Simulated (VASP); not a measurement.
# How long does r²SCAN take for RbK2YF6?

The system is a crystal of composition RbK2YF6. A run at the r²SCAN level (10 atoms, 5×5×5 k mesh) took 9.3 min in VASP, with 1 MPI rank on an AMD EPYC (Zen 5).

Starting cell: 10 atoms, space group I4mm, edges of 6.720 Å, angles of 60°, 21.46 Å³ per atom. Relaxation of cell and atoms, run with VASP 6.6.1. Settings: plane waves to 600 eV with PAW (F, K_sv, Rb_sv, Y_sv); a 4×4×4 k mesh; no spin polarisation. PBEsol took 51 min with 1 MPI rank on an Intel Xeon 6975P-C (Granite Rapids). Result: relaxed volume 22.11 Å³/atom, gap 5.57 eV.

Another cell: 10 atoms, space group Fm-3m, edges of 6.668 Å, angles of 60°, 20.96 Å³ per atom. Single point with forces, stress and fields on a grid, computed with VASP 6.6.1. Settings: plane waves to 660 eV with PAW (F, K_sv, Rb_sv, Y_sv); a 5×5×5 k mesh; no spin polarisation. r²SCAN took 9.3 min with 1 MPI rank on an AMD EPYC (Zen 5). Result: gap 6.36 eV, pressure 3.8 GPa, largest force 1.518 eV/Å.

The forces show that the atoms are well away from equilibrium. The time of r²SCAN includes a first step with PBE, which took 2.4 min.

Each step of the r²SCAN run was launched with `mpirun -np 1 vasp_std > vasp.out`.

Each time is the wall time of a single run on a shared host, where other jobs can slow it. Gaps are read on the k mesh, which can miss the band edges. Results belong to these settings; their convergence is not shown here.
